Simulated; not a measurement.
# C8H16: results and run times by method

C8H16 (SMILES CCC1CCCCC1) has 24 atoms, and is taken here as neutral and with spin multiplicity 1. A run at the CCSD(T)/def2-TZVPP level (472 basis functions) finished in 35 s, on one NVIDIA H100 GPU and 4 threads of an AMD EPYC 7R13 (Zen 3). Every run below took under a minute.

Neighbour distances: C–C 1.52 to 1.53 Å, C–H 1.09 to 1.10 Å. Single points, computed with an electronic-structure code. Each run used one NVIDIA H100 GPU and 4 threads of an AMD EPYC 7R13 (Zen 3).

| Method | Basis | Energy (hartree) | Correlation energy (hartree) | HOMO–LUMO gap (eV) | Dipole (D) | Wall time | Notes |
| --- | --- | --- | --- | --- | --- | --- | --- |
| LDA | def2-TZVPP (472 functions) | −311.63196 | – | 7.02 | – | 12 s |  |
| BLYP-D4 | def2-TZVPP (472 functions) | −314.45683 | – | 7.05 | – | 13 s |  |
| B97M-V | def2-TZVPP (472 functions) | −314.63123 | – | 7.64 | – | 12 s |  |
| r²SCAN-D4 | def2-TZVPP (472 functions) | −314.42076 | – | 8.06 | 0.04 | 9.0 s | also forces |
| HSE06-D4 | def2-TZVPP (472 functions) | −314.22296 | – | 8.45 | – | 12 s |  |
| LC-ωPBE | def2-TZVPP (472 functions) | −314.42834 | – | 13.98 | – | 9.5 s |  |
| PBE0-D4 | def2-TZVPP (472 functions) | −314.24478 | – | 9.22 | – | 10 s |  |
| B2PLYP | def2-TZVPP (472 functions) | −314.30576 | – | – | – | 15 s | 8 frozen orbitals |
| MP2 | def2-QZVPP (936 functions) | −313.87876 | −1.48074 | – | – | 13 s | 8 frozen orbitals |
| RPA@PBE | def2-TZVPP (472 functions) | −314.64393 | −2.33388 | – | – | 15 s | 8 frozen orbitals |
| CCSD(T) | def2-TZVPP (472 functions) | −313.91919 | −1.53549 | – | – | 35 s | 8 frozen orbitals |

No ratio to LDA/def2-TZVPP is drawn for the higher levels, because of different settings or a GPU on a shared host.

The CCSD(T)/def2-TZVPP run was launched with `dft run in.yaml --threads 4 --pin off --events-out ev --progress --plain --max-ram 66560MiB --backend cuda --devices 0, --max-vram 37GiB`.

Times are wall-clock times, each measured once on a shared host, where other jobs can slow it. Other jobs may have used the GPU too. The program was a development build of December 2026, and later builds may differ in speed. Unless noted, its times include a search for a lower state from other starts. The results hold for the settings shown, and need not be converged.
